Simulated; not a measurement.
# What HF and r²SCAN cost for NHSO

NHSO (SMILES O=[NH+][S-]) has 4 atoms, and is taken here as neutral and with spin multiplicity 1. A run at the r²SCAN-D4/def2-SVP level (51 basis functions) needed 1.1 s, on 1 thread of an Intel Xeon Platinum 8488C (Sapphire Rapids).

Neighbour distances: N–S 1.59 Å, N–O 1.23 Å, N–H 1.04 Å. Single points, computed with an electronic-structure code. Each one ran with 1 thread of an Intel Xeon Platinum 8488C (Sapphire Rapids).

| Method | Basis | Energy (hartree) | Wall time | Notes |
| --- | --- | --- | --- | --- |
| r²SCAN-D4 | def2-SVP (51 functions) | −528.36279 | 1.1 s | no search from other starts |
| HF | STO-3G (20 functions) | −521.18958 | 0.18 s |  |

No cost ratio is given, since the runs differ in settings.

The r²SCAN-D4/def2-SVP run was launched with `dft run input.yaml --threads 1 --pin off --max-ram 2610MiB --events-out events.jsonl --progress --plain --runs-dir runs`.

Times are wall-clock times, each measured once on a host shared with other jobs, which makes it rough. The program was a development build of December 2026, and later builds may differ in speed. Unless noted, its times include a search for a lower state from other starts. The results hold for the settings shown, and need not be converged.
